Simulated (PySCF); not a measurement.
# Timings for C4H3BBrP: PBE, PBE0 and more

C4H3BBrP (SMILES C#CC#CB(P)Br) has 10 atoms, and is taken here as neutral and with spin multiplicity 1. An NMR calculation at the PBE0/pcSseg-1 level (165 basis functions) needed 12 s in PySCF, on 1 thread of an Intel Xeon 6975P-C (Granite Rapids).

Neighbour distances include: B–Br 1.92 Å, B–P 1.90 Å, C–C 1.22 to 1.37 Å, B–C 1.51 Å. NMR calculations, run with PySCF 2.14.0 (with in-house routines). Settings: pcSseg-1 (165 functions); density fitting. Each one ran with 1 thread of an Intel Xeon 6975P-C (Granite Rapids).
- BLYP: 17 s; mean C shielding 83.1 ppm, mean H shielding 27.94 ppm, HOMO–LUMO gap 2.86 eV
- PBE: 17 s; mean C shielding 85.8 ppm, mean H shielding 27.60 ppm, HOMO–LUMO gap 2.84 eV
- B97-2: 11 s; mean C shielding 92.6 ppm, mean H shielding 27.89 ppm, HOMO–LUMO gap 4.39 eV
- LC-ωPBE: 21 s; mean C shielding 92.0 ppm, mean H shielding 27.92 ppm, HOMO–LUMO gap 9.14 eV
- PBE0: 12 s; mean C shielding 90.0 ppm, mean H shielding 27.72 ppm, HOMO–LUMO gap 4.62 eV

With matching settings and hardware, PBE0 took about 0.72 times as long as PBE. A ratio under one can come from fewer iterations or a quieter host.

Each time is the wall time of a single run on a shared host, where other jobs can slow it. Results belong to these settings; their convergence is not shown here.
